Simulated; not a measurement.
What PBE0 and CCSD(T) cost for CH4AlLiSe

CH4AlLiSe has 8 atoms, and is taken here as neutral and with spin multiplicity 1. A run at the CCSD(T)/def2-TZVP level (154 basis functions) took 34 s, on 2 threads of an Arm Neoverse V1. Every run below took under a minute.

Neighbour distances include: Al–Se 2.24 Å, Li–Se 2.36 Å, Al–C 1.95 Å, Li–Al 2.57 Å. Single points, run with an electronic-structure code. Hardware for each run: 2 threads of an Arm Neoverse V1.

Method   Basis                       Energy (hartree)  Correlation energy (hartree)  HOMO–LUMO gap (eV)  Dipole (D)  Wall time  Notes
PBE0     def2-TZVPD (190 functions)  −2691.67741       –                             5.22                4.93        7.2 s      also forces
CCSD(T)  def2-TZVP (154 functions)   −2690.15305       −0.61369                      –                   –           34 s       15 frozen orbitals

No cost ratio is given, since the runs differ in settings.

The CCSD(T)/def2-TZVP run was launched with:
    dft run input.yaml --threads 2 --pin off --max-ram 4350MiB --events-out events.jsonl --progress --plain --runs-dir runs

Each time is the wall time of a single run on a shared host, where other jobs can slow it. The program was a development build of December 2026, and later builds may differ in speed. Unless noted, its times include a search for a lower state from other starts. The results hold for the settings shown, and need not be converged.
